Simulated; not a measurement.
# How long does r²SCAN take for Co2CdSe3?

The system is a crystal of composition Co2CdSe3. A run at the r²SCAN level (6 atoms, 6×6×12 k mesh) finished in 71 s, on 1 thread of an Arm Neoverse V1.

Cell: 6 atoms, space group P6/mmm, edges of 6.806, 6.806 and 2.924 Å, angles of 90°, 90° and 120°, 19.55 Å³ per atom. Single points with forces and stress, run with an electronic-structure code. Settings: a 6×6×12 k mesh; no spin polarisation. Hardware for each run: 1 thread of an Arm Neoverse V1.
- PBE (plane waves to 420 eV with PAW; also bands on a path, DOS, Bader charges, populations and fields on a grid): 2.2 min; no gap, pressure 0.0 GPa
- r²SCAN (plane waves to 500 eV with PAW): 71 s; no gap, pressure −1.8 GPa

No cost ratio is given, since the runs differ in settings.

The r²SCAN run was launched with `dft run input.yaml --threads 1 --pin off --max-ram 2560MiB --backend cpu --events-out ev --progress --plain --runs-dir out`.

Each time is the wall time of a single run on a host shared with other jobs, which makes it rough. The program was a development build of December 2026, and later builds may differ in speed. Results belong to these settings; their convergence is not shown here.
